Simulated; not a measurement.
NbCl5: results and run times by method

NbCl5 has 6 atoms, and is taken here with a charge of −1 and with spin multiplicity 2. A run at the CCSD(T)/def2-SVP level (121 basis functions) needed 30 s, on 8 threads of an Arm Neoverse V2. Every run below took under a minute.

Neighbour distances: Nb–Cl 2.33 to 2.41 Å. Single points, computed with an electronic-structure code. Settings: def2-SVP (121 functions); unrestricted; core potential. Hardware for each run: 8 threads of an Arm Neoverse V2.

Method   Energy (hartree)  Correlation energy (hartree)  Wall time  Notes
BLYP     −2357.58777       –                             8.1 s
PBE      −2356.72531       –                             8.1 s
r²SCAN   −2357.55100       –                             19 s
HF       −2353.53075       –                             6.6 s
B3LYP    −2357.72966       –                             6.3 s
PBE0-D4  −2356.89159       –                             6.3 s
ωB97M-V  −2357.46096       –                             23 s
B2PLYP   −2356.77471       –                             7.8 s      25 frozen orbitals
MP2      −2354.47604       −0.94529                      7.2 s      25 frozen orbitals
RPA@PBE  −2354.93693       −1.49062                      9.3 s      25 frozen orbitals
CCSD(T)  −2354.55328       −1.02253                      30 s       25 frozen orbitals

No ratio to PBE is drawn for the higher levels, because of different settings or searches for a lower state. MP2 gives 92 % of the correlation energy of CCSD(T).

The CCSD(T) run was launched with:
    dft run input.yaml --threads 8 --pin off --max-ram 17400MiB --events-out events.jsonl --progress --plain --runs-dir runs

Each time is the wall time of a single run on a host shared with other jobs, which makes it rough. The times of the program are those of a development build of December 2026. Unless noted, its times include a search for a lower state from other starts. Results belong to these settings; their convergence is not shown here.
